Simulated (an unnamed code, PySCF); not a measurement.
# The cost of calculations on C5H2ClF3S

C5H2ClF3S (SMILES FC(F)(F)c1cc(Cl)cs1) has 12 atoms, and is taken here as neutral and with spin multiplicity 1. A run at the CCSD(T)/def2-SVP level (158 basis functions) took 2.1 min in the unnamed code, on 2 threads of an Arm Neoverse V2.

Neighbour distances include: C–Cl 1.74 Å, C–S 1.73 to 1.74 Å, C–F 1.34 Å, C–C 1.37 to 1.50 Å. Single points, computed with the unnamed code. Hardware for each run: 2 threads of an Arm Neoverse V2.
- MP2 (def2-TZVPP, 360 functions; 18 frozen orbitals): 27 s; energy −1347.94856 hartree, correlation energy −1.88437 hartree
- CCSD(T) (def2-SVP, 158 functions; 18 frozen orbitals): 2.1 min; energy −1346.72845 hartree, correlation energy −1.55146 hartree

No cost ratio is given, since the runs differ in settings.

Another geometry was used too. Neighbour distances include: C–Cl 1.71 Å, C–S 1.71 to 1.73 Å, C–F 1.34 Å, C–C 1.36 to 1.49 Å. NMR calculation with field gradients, computed with PySCF 2.14.0 (with in-house routines). Settings: pcSseg-1 (194 functions); density fitting; continuum solvent, acetonitrile; ωB97X-D. Result: mean C shielding 49.3 ppm, mean H shielding 23.98 ppm, HOMO–LUMO gap 9.49 eV.

Neighbour distances include: C–Cl 1.71 Å, C–S 1.71 to 1.73 Å, C–F 1.34 Å, C–C 1.36 to 1.49 Å. Single point, run with the unnamed code. Settings: def2-SVP (158 functions); no search from other starts. r²SCAN-D4 took 3.9 s on 2 threads of an Arm Neoverse V2. Result: energy −1348.73236 hartree, HOMO–LUMO gap 4.36 eV.

The CCSD(T)/def2-SVP run was launched with `dft run input.yaml --threads 2 --pin off --max-ram 5220MiB --events-out events.jsonl --progress --plain --runs-dir runs`.

Times are wall-clock times, each measured once on a host shared with other jobs, which makes it rough. The times of the unnamed code are those of a development build of December 2026. Unless noted, its times include a search for a lower state from other starts. Results belong to these settings; their convergence is not shown here.
